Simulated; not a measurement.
# Timings for BiPO4: PBE and r²SCAN

The system is a crystal of composition BiPO4. A run at the r²SCAN level (12 atoms, 6×6×6 k mesh) took 17 s, on 1 thread of an Intel Xeon 6975P-C (Granite Rapids).

Cell: 12 atoms, space group I4_1/amd, edges of 5.983 Å, angles of 105.7°, 105.7° and 117.2°, 13.55 Å³ per atom. Single points with forces and stress, computed with an electronic-structure code. Settings: no spin polarisation. Each run used 1 thread of an Intel Xeon 6975P-C (Granite Rapids).

| Method | Basis | k mesh | Gap (eV) | Pressure (GPa) | Largest force (eV/Å) | Wall time |
| --- | --- | --- | --- | --- | --- | --- |
| PBE | PAW, 420 eV | 4×4×4 | 4.39 | 0.0 | 0.001 | 4.1 s |
| r²SCAN | PAW, 500 eV | 6×6×6 | 4.95 | −5.3 | 0.499 | 17 s |

No ratio is drawn from the two times, since the runs differ in settings.

The r²SCAN run was launched with `dft run input.yaml --threads 1 --pin off --max-ram 2560MiB --backend cpu --events-out ev --progress --plain --runs-dir out`.

Each time is the wall time of a single run on a shared host, where other jobs can slow it. The times of the program are those of a development build of December 2026. Gaps are read on the k mesh, which can miss the band edges. The results hold for the settings shown, and need not be converged.
